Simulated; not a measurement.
GeBr2: results and run times by method

The system is a periodic cell of composition GeBr2. A run at the HSE06 level (6 atoms, 6×6×2 k mesh) finished in 6.5 min, on 4 threads of an Arm Neoverse V2.

Cell: 6 atoms, edges of 4.000, 4.000 and 13.023 Å, angles of 98.9°, 90° and 120°, 29.60 Å³ per atom. Single points, run with an electronic-structure code. Settings: no spin polarisation. Each one ran with 4 threads of an Arm Neoverse V2.

Method      Basis        k mesh  Gap (eV)  Pressure (GPa)  Largest force (eV/Å)  Wall time  Notes
PBE-D3(BJ)  PAW, 420 eV  8×8×2   2.18      0.0             0.004                 30 s       also forces, stress, bands on a path, DOS, Bader charges, populations and fields on a grid
r²SCAN      PAW, 500 eV  8×8×2   2.50      –               –                     9.4 s      started from an earlier run; also analysis of states
HSE06       PAW, 420 eV  6×6×2   2.97      0.6             0.143                 6.5 min    also forces, stress, bands on a path, DOS, populations and fields on a grid

No ratio to PBE-D3(BJ) is drawn for r²SCAN or HSE06, since the runs differ in settings.

The HSE06 run was launched with:
    dft run input.yaml --threads 4 --pin off --max-ram 8192MiB --backend cpu --events-out ev --progress --plain --runs-dir out

Times are wall-clock times, each measured once on a shared host, where other jobs can slow it. The program was a development build of December 2026, and later builds may differ in speed. Gaps are read on the k mesh, which can miss the band edges. The results hold for the settings shown, and need not be converged.
